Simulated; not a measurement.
# BSiH3OF: results and run times by method

BSiH3OF has 7 atoms, and is taken here as neutral and with spin multiplicity 2. A run at the CCSD(T)/def2-SVP level (75 basis functions) needed 7.2 s, on 1 thread of an Intel Xeon 6975P-C (Granite Rapids). Every run below took under ten seconds.

Neighbour distances include: Si–O 1.68 Å, B–F 1.32 Å, B–O 1.34 Å, Si–H 1.49 Å. Single points, computed with an electronic-structure code. Settings: def2-SVP (75 functions); unrestricted. Each run used 1 thread of an Intel Xeon 6975P-C (Granite Rapids).

| Method | Energy (hartree) | Correlation energy (hartree) | Wall time | Notes |
| --- | --- | --- | --- | --- |
| PBE | −490.67885 | – | 1.3 s |  |
| SVWN5 | −488.42604 | – | 0.66 s |  |
| r²SCAN | −490.92793 | – | 2.6 s |  |
| HF | −489.52371 | – | 0.54 s |  |
| B3LYP | −491.07797 | – | 1.8 s |  |
| PBE0-D4 | −490.71915 | – | 1.8 s |  |
| ωB97M-V | −490.96327 | – | 6.0 s |  |
| B2PLYP | −490.75712 | – | 2.1 s | 8 frozen orbitals |
| MP2 | −490.05079 | −0.52708 | 0.71 s | 8 frozen orbitals |
| RPA@PBE | −490.32924 | −0.84857 | 1.8 s | 8 frozen orbitals |
| CCSD(T) | −490.09274 | −0.56903 | 7.2 s | 8 frozen orbitals |

No ratio to PBE is drawn for the higher levels, because of different settings or searches for a lower state. MP2 gives 93 % of the correlation energy of CCSD(T).

The CCSD(T) run was launched with `dft run in.yaml --threads 1 --pin off --max-ram 3480MiB --events-out events.jsonl --progress --plain --runs-dir runs`.

Times are wall-clock times, each measured once on a host shared with other jobs, which makes it rough. The program was a development build of December 2026, and later builds may differ in speed. Unless noted, its times include a search for a lower state from other starts. The results hold for the settings shown, and need not be converged.
